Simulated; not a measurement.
# Si10H18S at 2 levels of theory: results, times and hardware

Si10H18S has 29 atoms, and is taken here with a charge of −1 and with spin multiplicity 2. A run at the PBE0-D4/def2-SVP level (288 basis functions) took 64 s, on 4 threads of an Arm Neoverse V1.

Neighbour distances: Si–S 2.17 Å, Si–Si 2.35 to 2.36 Å, S–H 1.37 Å, Si–H 1.51 Å. Single points, computed with an electronic-structure code. Settings: def2-SVP (288 functions); unrestricted; no search from other starts. Each run used 4 threads of an Arm Neoverse V1.

| Method | Energy (hartree) | Wall time | Notes |
| --- | --- | --- | --- |
| PBE-D4 | −3301.35668 | 24 s | started from an earlier run |
| PBE0-D4 | −3301.68847 | 64 s |  |

No cost ratio is given, since the runs differ in settings. The highest filled level lies above zero in at least one run, where the extra charge is then held only by the finite basis.

The PBE0-D4 run was launched with `dft run in.yaml --threads 4 --pin off --events-out ev --progress --plain --max-ram 6963MiB`.

Times are wall-clock times, each measured once on a shared host, where other jobs can slow it. The program was a development build of December 2026, and later builds may differ in speed. Results belong to these settings; their convergence is not shown here.
